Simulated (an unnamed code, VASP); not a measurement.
# Nb2O5: results and run times by method

The system is a crystal of composition Nb2O5. A run at the G₀W₀@HSE06 level (7 atoms, 4×4×4 k mesh) needed 55 s in the unnamed code, on one NVIDIA H100 GPU and 2 threads of an AMD EPYC 7R13 (Zen 3).

Cell: 7 atoms, space group C2, edges of 4.056, 4.056 and 5.845 Å, angles of 111.4°, 111.4° and 80.7°, 11.90 Å³ per atom. Single points, computed with the unnamed code. Settings: no spin polarisation.

| Method | Basis | k mesh | Gap (eV) | Pressure (GPa) | Largest force (eV/Å) | Wall time | Hardware | Notes |
| --- | --- | --- | --- | --- | --- | --- | --- | --- |
| PBE | PAW, 420 eV | 5×5×4 | 1.98 | −5.4 | 0.666 | 2.8 s | 4 threads, Arm Neoverse V2 | also forces and stress |
| r²SCAN | PAW, 500 eV | 6×6×4 | 2.21 | −10.3 | 0.930 | 13 s | 2 threads, Arm Neoverse V2 | also forces and stress |
| HSE06 | PAW, 420 eV | 6×6×4 | 3.17 | −14.0 | 1.455 | 70 s | 1 × NVIDIA H100 + 2 threads, AMD EPYC 7R13 (Zen 3) | also forces, stress and bands on a path |
| PBE0 | PAW, 420 eV | 6×6×4 | 3.91 | −14.0 | 1.455 | 59 s | 1 × NVIDIA H100 + 2 threads, AMD EPYC 7R13 (Zen 3) | also forces, stress, bands on a path and fields on a grid |
| G₀W₀@HSE06 | PAW, 420 eV | 4×4×4 | 3.07 | – | – | 55 s | 1 × NVIDIA H100 + 2 threads, AMD EPYC 7R13 (Zen 3) | 189 empty bands; screening to 100 eV; contour deformation |
| G₀W₀@PBEsol | PAW, 420 eV | 4×4×4 | 2.90 | – | – | 33 s | 1 × NVIDIA H100 + 2 threads, AMD EPYC 7R13 (Zen 3) | 419 empty bands; screening to 170 eV; contour deformation |

No ratio to PBE is drawn for the higher levels, since the runs differ in hardware and settings. The 3.07 eV of G₀W₀@HSE06 is a quasiparticle gap; its starting point has 3.17 eV. The forces show that the atoms are well away from equilibrium.

The starting cell is the same as above. Relaxations of cell and atoms, computed with the unnamed code. Settings: a 7×7×5 k mesh; no spin polarisation.

| Method | Basis | Relaxed volume (Å³/atom) | Gap (eV) | Wall time | Hardware |
| --- | --- | --- | --- | --- | --- |
| PBE-D4 | PAW, 420 eV | 11.37 | 2.00 | 2.0 min | 4 threads, Arm Neoverse V1 |
| r²SCAN | PAW, 500 eV | 11.35 | 2.36 | 99 s | 4 threads, Arm Neoverse V2 |

No ratio is drawn from the two times, since the runs differ in hardware and settings.

The cell is the same as at the start above. Single points, run with VASP 6.6.1. Settings: no spin polarisation.

| Method | Basis | k mesh | Gap (eV) | Pressure (GPa) | Largest force (eV/Å) | Hardware | Notes |
| --- | --- | --- | --- | --- | --- | --- | --- |
| PBE | PAW (Nb_sv, O), 520 eV | 7×7×5 | 1.92 | −5.6 | 0.649 | 1 MPI rank, Intel Xeon Platinum 8559C (Emerald Rapids) | also forces and stress |
| LAK | PAW (Nb_sv, O), 520 eV | 7×7×5 | 2.33 | −5.7 | 0.772 | 1 MPI rank, Intel Xeon Platinum 8488C (Sapphire Rapids) | also forces, stress and bands on a path |
| G₀W₀@PBEsol | PAW (Nb_sv_GW, O_GW), 500 eV | 4×4×4 | 2.78 | – | – | 1 MPI rank, Intel Xeon 6975P-C (Granite Rapids) | 217 bands; screening to 100 eV; PRECFOCK = Fast |

From PBE to LAK the gap goes from 1.92 to 2.33 eV. The 2.78 eV of G₀W₀@PBEsol is a quasiparticle gap; its starting point has 1.84 eV. The forces show that the atoms are well away from equilibrium.

Each step of the G₀W₀@PBEsol (VASP) run was launched with `mpirun -np 1 vasp_std > vasp.out`.

Times are wall-clock times, each measured once on a shared host, where other jobs can slow it. Other jobs may have used the GPU too. The times of the unnamed code are those of a development build of December 2026. Gaps are read on the k mesh, which can miss the band edges. The results hold for the settings shown, and need not be converged.
